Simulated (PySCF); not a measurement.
# The cost of calculations on C7H6N2

C7H6N2 (SMILES C#CCc1ccncn1) has 15 atoms, and is taken here as neutral and with spin multiplicity 1. A TDDFT calculation at the PBE0/def2-SVPD level (228 basis functions) finished in 44 s in PySCF, on 1 thread of an Arm Neoverse V2. Every run below took under a minute.

Neighbour distances: C–N 1.32 to 1.33 Å, C–C 1.20 to 1.50 Å, C–H 1.05 to 1.10 Å. TDDFT calculations with polarisability, run with PySCF 2.14.0 (with in-house routines). Settings: def2-SVPD (228 functions); density fitting.

| Method | Lowest singlet excitation (eV) | HOMO–LUMO gap (eV) | Wall time | Hardware | Notes |
| --- | --- | --- | --- | --- | --- |
| PBE0 | 4.44 | 6.17 | 44 s | 1 thread, Arm Neoverse V2 | 6 singlets and 2 triplets; also fields on a grid |
| X3LYP | 4.40 | 5.90 | 33 s | 1 thread, Arm Neoverse V1 | 3 singlets and 2 triplets |

No ratio is drawn from the two times, since the runs differ in hardware and settings.

Times are wall-clock times, each measured once on a host shared with other jobs, which makes it rough. Results belong to these settings; their convergence is not shown here.
